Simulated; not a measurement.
# How long does CCSD(T) take for CHFS?

CHFS (SMILES FC=S) has 4 atoms, and is taken here as neutral and with spin multiplicity 1. A run at the CCSD(T)/def2-TZVPP level (118 basis functions) finished in 22 s, on 1 thread of an AMD EPYC (Zen 3). Every run below took under a minute.

Neighbour distances: C–S 1.59 Å, C–F 1.34 Å, C–H 1.09 Å. Single points, run with an electronic-structure code. Hardware for each run: 1 thread of an AMD EPYC (Zen 3).
- PBE0 (def2-TZVPD, 132 functions; also forces): 8.2 s; energy −536.50373 hartree, HOMO–LUMO gap 5.10 eV, dipole 1.40 D
- CCSD(T) (def2-TZVPP, 118 functions; 7 frozen orbitals): 22 s; energy −536.07780 hartree, correlation energy −0.62193 hartree

No ratio is drawn from the two times, since the runs differ in settings. A busy host probably lengthened the run of CCSD(T)/def2-TZVPP.

Another geometry was used too. Neighbour distances: C–S 1.60 Å, C–F 1.33 Å, C–H 1.09 Å. Single point, run with an electronic-structure code. Settings: def2-SVP (51 functions); no search from other starts. r²SCAN-D4 took 2.6 s on 1 thread of an AMD EPYC (Zen 3). Result: energy −536.38683 hartree.

A busy host probably lengthened the run of r²SCAN-D4.

The CCSD(T)/def2-TZVPP run was launched with `dft run input.yaml --threads 1 --pin off --max-ram 2610MiB --events-out events.jsonl --progress --plain --runs-dir runs`.

Each time is the wall time of a single run on a host shared with other jobs, which makes it rough. The times of the program are those of a development build of December 2026. Unless noted, its times include a search for a lower state from other starts. The results hold for the settings shown, and need not be converged.
